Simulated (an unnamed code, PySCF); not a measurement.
# The cost of calculations on C5H8

C5H8 (SMILES CC=C1CC1) has 13 atoms, and is taken here as neutral and with spin multiplicity 1. A run at the CCSD(T)/def2-TZVPP level (267 basis functions) needed 45 s in the unnamed code, on 4 threads of an Intel Xeon 6975P-C (Granite Rapids).

Neighbour distances: C–C 1.32 to 1.53 Å, C–H 1.09 Å. Single points, computed with the unnamed code. Each one ran with 4 threads of an Intel Xeon 6975P-C (Granite Rapids).

| Method | Basis | Energy (hartree) | Correlation energy (hartree) | HOMO–LUMO gap (eV) | Dipole (D) | Wall time | Notes |
| --- | --- | --- | --- | --- | --- | --- | --- |
| PBE-D4 | def2-TZVPP (267 functions) | −195.08973 | – | 5.26 | 0.14 | 1.7 s | also forces |
| r²SCAN-D4 | def2-TZVPP (267 functions) | −195.23042 | – | 5.70 | 0.15 | 2.2 s | also forces |
| PBE0-D4 | def2-TZVPP (267 functions) | −195.11760 | – | 7.37 | – | 1.4 s |  |
| ωB97M-V | def2-TZVPP (267 functions) | −195.24725 | – | 11.61 | 0.14 | 7.0 s | also forces |
| ωB97X-V | def2-TZVPP (267 functions) | −195.29567 | – | 11.87 | – | 4.3 s |  |
| B2PLYP | def2-TZVPP (267 functions) | −195.16392 | – | – | – | 3.6 s | 5 frozen orbitals |
| MP2 | def2-QZVPP (525 functions) | −194.89001 | −0.88191 | – | – | 20 s | 5 frozen orbitals |
| CCSD(T) | def2-TZVPP (267 functions) | −194.91099 | −0.91153 | – | – | 45 s | 5 frozen orbitals |

At the same numerical settings on the same kind of machine, r²SCAN-D4/def2-TZVPP took about 1.3 times as long as PBE-D4/def2-TZVPP, and ωB97M-V/def2-TZVPP about 4.2 times. No ratio to PBE-D4/def2-TZVPP is drawn for the other higher levels, since the runs differ in settings.

Another geometry was used too. Neighbour distances: C–C 1.31 to 1.52 Å, C–H 1.08 to 1.09 Å. NMR calculations with field gradients, computed with PySCF 2.14.0 (with in-house routines). Settings: pcSseg-1 (125 functions); density fitting.

| Method | Mean C shielding (ppm) | Mean H shielding (ppm) | HOMO–LUMO gap (eV) |
| --- | --- | --- | --- |
| HCTH407 | 128.8 | 29.60 | 5.40 |
| PBE0 | 130.8 | 29.67 | 7.53 |

The CCSD(T)/def2-TZVPP run was launched with `dft run in.yaml --threads 4 --pin off --events-out ev --progress --plain --max-ram 10444MiB`.

Each time is the wall time of a single run on a host shared with other jobs, which makes it rough. The times of the unnamed code are those of a development build of December 2026. Unless noted, its times include a search for a lower state from other starts. The results hold for the settings shown, and need not be converged.
